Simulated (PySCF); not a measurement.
# The cost of calculations on C7H10O

C7H10O (SMILES O=CC1CCC12CC2) has 18 atoms, and is taken here as neutral and with spin multiplicity 1. An NMR calculation at the PBE0/pcSseg-1 level (186 basis functions) took 27 s in PySCF, on 1 thread of an Arm Neoverse V1. Every run below took under a minute.

Neighbour distances: C–O 1.20 Å, C–C 1.49 to 1.54 Å, C–H 1.08 to 1.11 Å. NMR calculations with field gradients, computed with PySCF 2.14.0 (with in-house routines). Settings: density fitting. Each one ran with 1 thread of an Arm Neoverse V1.
- LDA (pcSseg-1, 186 functions; also a triplet excitation): 35 s; mean C shielding 131.1 ppm, mean H shielding 28.81 ppm, HOMO–LUMO gap 3.67 eV
- PBE0 (pcSseg-1, 186 functions): 27 s; mean C shielding 137.2 ppm, mean H shielding 29.34 ppm, HOMO–LUMO gap 6.56 eV
- ωB97X-D (6-31++G**, 204 functions): 31 s; mean C shielding 150.7 ppm, mean H shielding 29.54 ppm, HOMO–LUMO gap 10.14 eV

No ratio to LDA/pcSseg-1 is drawn for PBE0/pcSseg-1 or ωB97X-D/6-31++G**, since the runs differ in settings.

Times are wall-clock times, each measured once on a shared host, where other jobs can slow it. The results hold for the settings shown, and need not be converged.
